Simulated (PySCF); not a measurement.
How long does PBE0 take for C3H4O2SSi?

C3H4O2SSi has 11 atoms, and is taken here as neutral and with spin multiplicity 1. An NMR calculation at the PBE0/pcSseg-1 level (153 basis functions) finished in 14 s in PySCF, on 1 thread of an Arm Neoverse V1. Every run below took under a minute.

Neighbour distances include: Si–O 1.74 Å, C–S 1.61 Å, Si–C 1.88 to 2.28 Å, C–O 1.21 to 1.36 Å. NMR calculations, computed with PySCF 2.14.0 (with in-house routines). Settings: pcSseg-1 (153 functions); density fitting. Each run used 1 thread of an Arm Neoverse V1.

Method  Mean C shielding (ppm)  Mean H shielding (ppm)  HOMO–LUMO gap (eV)  Wall time
BP86    13.4                    25.43                   2.18                23 s
PBE     13.8                    25.34                   2.16                23 s
B97-2   18.7                    25.72                   3.99                14 s
PBE0    15.3                    25.55                   4.29                14 s
WP04    3.6                     26.21                   3.19                15 s

On like hardware and at like settings, PBE0 took about 0.62 times as long as PBE. A ratio under one can come from fewer iterations or a quieter host.

Each time is the wall time of a single run on a shared host, where other jobs can slow it. The results hold for the settings shown, and need not be converged.
